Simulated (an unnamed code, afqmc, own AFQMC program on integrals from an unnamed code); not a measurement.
# O2 at 18 levels of theory: results, times and hardware

O2 has 2 atoms, and is taken here as neutral and with spin multiplicity 1. A run at the AFQMC/HF/cc-pVQZ level (110 basis functions) finished in afqmc, on one NVIDIA H100 GPU and 2 threads of an AMD EPYC 7R13 (Zen 3), building on an earlier run.

Neighbour distances: O–O 1.19 Å. Single points, run with the unnamed code.

| Method | Basis | Energy (hartree) | Correlation energy (hartree) | Wall time | Hardware | Notes |
| --- | --- | --- | --- | --- | --- | --- |
| LDA | cc-pVTZ (60 functions) | −149.29835 | – | 1.1 s | 1 thread, Arm Neoverse V1 | unrestricted |
| PBE | cc-pVTZ (60 functions) | −150.22446 | – | 2.4 s | 1 thread, Arm Neoverse V1 | unrestricted |
| r²SCAN | cc-pVTZ (60 functions) | −150.29770 | – | 5.5 s | 1 thread, Arm Neoverse V1 | unrestricted |
| HF | cc-pVTZ (60 functions) | −149.65009 | – | 0.87 s | 1 thread, Arm Neoverse V1 | unrestricted |
| B3LYP | cc-pVTZ (60 functions) | −150.36464 | – | 1.8 s | 1 thread, Arm Neoverse V1 | unrestricted |
| PBE0 | cc-pVTZ (60 functions) | −150.21044 | – | 1.8 s | 1 thread, Arm Neoverse V1 | unrestricted |
| ωB97M-V | cc-pVTZ (60 functions) | −150.32127 | – | 5.5 s | 1 thread, Arm Neoverse V1 | unrestricted |
| B2PLYP | cc-pVTZ (60 functions) | −150.27331 | – | 2.6 s | 1 thread, Arm Neoverse V1 | 2 frozen orbitals; unrestricted |
| MP2 | def2-mTZVP (48 functions) | −150.00535 | −0.35792 | 0.87 s | 1 thread, Arm Neoverse V1 | 2 frozen orbitals; unrestricted |
| RPA@PBE | cc-pVTZ (60 functions) | −150.29961 | −0.67179 | 3.0 s | 1 thread, Arm Neoverse V1 | 2 frozen orbitals; unrestricted |
| FIC-NEVPT4(SD)(12,6) | 6-31G* (30 functions) | −149.89222 | – | 0.88 s | 1 thread, Arm Neoverse V1 | frozen core |
| CCSD(T) | cc-pVTZ (60 functions) | −150.08004 | −0.48837 | 0.90 s | 1 thread, Arm Neoverse V1 | 2 frozen orbitals |
| CCSD(T) | def2-TZVPP (62 functions) | −150.08588 | −0.48636 | 4.4 s | 1 × NVIDIA H100 + 1 thread, AMD EPYC 7R13 (Zen 3) | 2 frozen orbitals |
| CCSD(T) | def2-QZVPP (114 functions) | −150.12661 | −0.52053 | 4.4 s | 1 thread, Arm Neoverse V2 | 2 frozen orbitals |
| full CI | 6-31G (18 functions) | −149.74101 | – | 1.9 min | 1 thread, Arm Neoverse V1 | 2 frozen orbitals |

No ratio to PBE/cc-pVTZ is drawn for the higher levels, because of different hardware or settings or searches for a lower state. ⟨S²⟩ of the unrestricted determinant reaches 1.02, against 0.00 for a pure spin state.

Neighbour distances at the start: O–O 1.19 Å. Geometry optimisations, run with the unnamed code.

| Method | Basis | Energy (hartree) | Correlation energy (hartree) | Wall time | Hardware | Notes |
| --- | --- | --- | --- | --- | --- | --- |
| PBE-D4 | def2-TZVPP (62 functions) | −150.18872 | – | 5.1 s | 1 thread, Arm Neoverse N1 |  |
| r²SCAN-D4 | def2-TZVPP (62 functions) | −150.25308 | – | 9.7 s | 1 thread, Arm Neoverse N1 |  |
| B3LYP-D4 | def2-TZVPP (62 functions) | −150.32858 | – | 4.8 s | 1 thread, Arm Neoverse N1 |  |
| B2PLYP | def2-TZVPP (62 functions) | −150.24131 | – | 14 s | 1 thread, Arm Neoverse N1 | 2 frozen orbitals |
| MP2 | def2-TZVPP (62 functions) | −150.06818 | −0.48094 | 5.6 s | 1 thread, Arm Neoverse N1 | 2 frozen orbitals |
| CCSD(T) | cc-pV(T+d)Z | −150.08139 | −0.49590 | 15 s | 2 threads, AMD EPYC 7R43 (Zen 3) | 2 frozen orbitals |

No ratio to PBE-D4/def2-TZVPP is drawn for the higher levels, because of different hardware or settings or possibly different numbers of steps.

Neighbour distances: O–O 1.19 Å. Single points, computed with afqmc (an in-house AFQMC program). Settings: 12 correlated electrons; integrals made beforehand.

| Method | Basis | Energy (hartree) | Hardware | Notes |
| --- | --- | --- | --- | --- |
| AFQMC/HF | 6-31G (18 functions) | −149.73330 | 1 thread, Arm Neoverse V1 | phaseless, with the HF trial state; statistical error 2.28 millihartree |
| AFQMC/HF | cc-pVQZ (110 functions) | −150.12781 | 1 × NVIDIA H100 + 2 threads, AMD EPYC 7R13 (Zen 3) | phaseless, with the HF trial state; statistical error 1.51 millihartree |

Another geometry was used too. No bond of normal length joins O and O, which come within 3.27 Å. The geometry need not be a minimum. Single points, computed with the unnamed code. Settings: 6-31G (18 functions); unrestricted.

| Method | Energy (hartree) | Correlation energy (hartree) | Wall time | Hardware | Notes |
| --- | --- | --- | --- | --- | --- |
| PBE | −149.94375 | – | 9.0 s | 1 thread, AMD EPYC 7R13 (Zen 3) |  |
| CCSDT(Q) | −149.67780 | −0.11685 | 23 s | 1 × NVIDIA H100 + 1 thread, AMD EPYC 7R13 (Zen 3) | 2 frozen orbitals |

No cost ratio is given, since the runs differ in hardware. ⟨S²⟩ of the unrestricted determinant reaches 2.01, against 0.00 for a pure spin state.

The AFQMC/HF/cc-pVQZ run was launched with `afqmc ham --method phaseless --trial hf --walkers 800 --populations 10 --least-time 40 --time-step 0.005 --steps-per-block 20 --equilibration-blocks 112 --max-blocks 4000 --target-error 0.0010500000000000002 --factor-cut 1e-05 --seed 4510 --taylor-order 6`.

Each time is the wall time of a single run on a host shared with other jobs, which makes it rough. Other jobs may have used the GPU too. The unnamed code was a development build of December 2026, and later builds may differ in speed. Unless noted, its times include a search for a lower state from other starts. The results hold for the settings shown, and need not be converged.
